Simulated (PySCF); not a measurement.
# How long does PBE0 take for C4H9N?

C4H9N (SMILES CNC1CC1) has 14 atoms, and is taken here as neutral and with spin multiplicity 1. An NMR calculation at the PBE0/pcSseg-1 level (130 basis functions) took 15 s in PySCF, on 1 thread of an Arm Neoverse V1. Every run below took under a minute.

Neighbour distances: C–N 1.42 to 1.44 Å, C–C 1.50 Å, N–H 1.02 Å, C–H 1.09 to 1.11 Å. NMR calculations, computed with PySCF 2.14.0 (with in-house routines). Settings: density fitting. Hardware for each run: 1 thread of an Arm Neoverse V1.

| Method | Basis | Mean C shielding (ppm) | Mean H shielding (ppm) | HOMO–LUMO gap (eV) | Wall time | Notes |
| --- | --- | --- | --- | --- | --- | --- |
| PBE0 | pcSseg-1 (130 functions) | 162.8 | 30.07 | 8.05 | 15 s | also field gradients and fields on a grid |
| ωB97X-D | pcSseg-2 (306 functions) | 161.9 | 30.09 | 10.78 | 54 s |  |

No cost ratio is given, since the runs differ in settings.

Each time is the wall time of a single run on a host shared with other jobs, which makes it rough. The results hold for the settings shown, and need not be converged.
